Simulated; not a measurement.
# What PBE and B2PLYP cost for ReO2Cl

ReO2Cl has 4 atoms, and is taken here as neutral and with spin multiplicity 3, which need not be its ground state. A run at the B2PLYP/def2-TZVP level (139 basis functions) needed 19 s, on 1 thread of an AMD EPYC 7R13 (Zen 3). Every run below took under a minute.

Neighbour distances: Re–Cl 2.28 Å, Re–O 1.70 Å. Single points, run with an electronic-structure code. Settings: def2-TZVP (139 functions); unrestricted; core potential. Each one ran with 1 thread of an AMD EPYC 7R13 (Zen 3).

| Method | Energy (hartree) | Wall time | Notes |
| --- | --- | --- | --- |
| PBE | −688.83891 | 7.5 s |  |
| r²SCAN | −689.06456 | 9.0 s |  |
| B3LYP | −689.14599 | 5.5 s |  |
| PBE0 | −688.78467 | 6.0 s |  |
| ωB97M-V | −688.94231 | 29 s |  |
| B2PLYP | −688.69193 | 19 s | 11 frozen orbitals |

No ratio to PBE is drawn for the higher levels, because of searches for a lower state.

Neighbour distances at the start: Re–Cl 2.12 Å, Re–O 1.66 Å. Geometry optimisation, computed with an electronic-structure code. Settings: def2-SVP (78 functions); unrestricted; core potential. PBE0 took 9.0 s on one NVIDIA H100 GPU and 1 thread of an AMD EPYC 7R13 (Zen 3). Result: energy −688.41956 hartree, dipole 0.65 D.

The B2PLYP/def2-TZVP run was launched with `dft run in.yaml --threads 1 --pin off --events-out ev --progress --plain --max-ram 8192MiB --backend cpu`.

Times are wall-clock times, each measured once on a host shared with other jobs, which makes it rough. Other jobs may have used the GPU too. The times of the program are those of a development build of December 2026. Unless noted, its times include a search for a lower state from other starts. The results hold for the settings shown, and need not be converged.
